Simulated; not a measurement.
# Timings for C3H2BrN3: r²SCAN, CCSD(T) and more

C3H2BrN3 (SMILES Brc1cnncn1) has 9 atoms, and is taken here as neutral and with spin multiplicity 1. A run at the CCSD(T)/def2-SVP level (126 basis functions) took 38 s, on 2 threads of an Intel Xeon at 2.7 GHz. Every run below took under a minute.

Neighbour distances include: C–Br 1.90 Å, N–N 1.33 Å, C–N 1.31 to 1.34 Å, C–C 1.41 Å. Single points, computed with an electronic-structure code. Each run used 2 threads of an Intel Xeon at 2.7 GHz.
- MP2 (def2-TZVPP, 262 functions; 15 frozen orbitals): 18 s; energy −2851.89620 hartree, correlation energy −1.32543 hartree
- CCSD(T) (def2-SVP, 126 functions; 15 frozen orbitals): 38 s; energy −2851.08549 hartree, correlation energy −1.15296 hartree

No cost ratio is given, since the runs differ in settings.

Another geometry was used too. Neighbour distances include: C–Br 1.89 Å, N–N 1.30 Å, C–N 1.31 to 1.33 Å, C–C 1.40 Å. Single point, run with an electronic-structure code. Settings: def2-SVP (126 functions); no search from other starts. r²SCAN-D4 took 4.5 s on 2 threads of an Intel Xeon at 2.7 GHz. Result: energy −2853.19691 hartree.

The CCSD(T)/def2-SVP run was launched with `dft run input.yaml --threads 2 --pin off --max-ram 4350MiB --events-out events.jsonl --progress --plain --runs-dir runs`.

Each time is the wall time of a single run on a host shared with other jobs, which makes it rough. The program was a development build of December 2026, and later builds may differ in speed. Unless noted, its times include a search for a lower state from other starts. The results hold for the settings shown, and need not be converged.
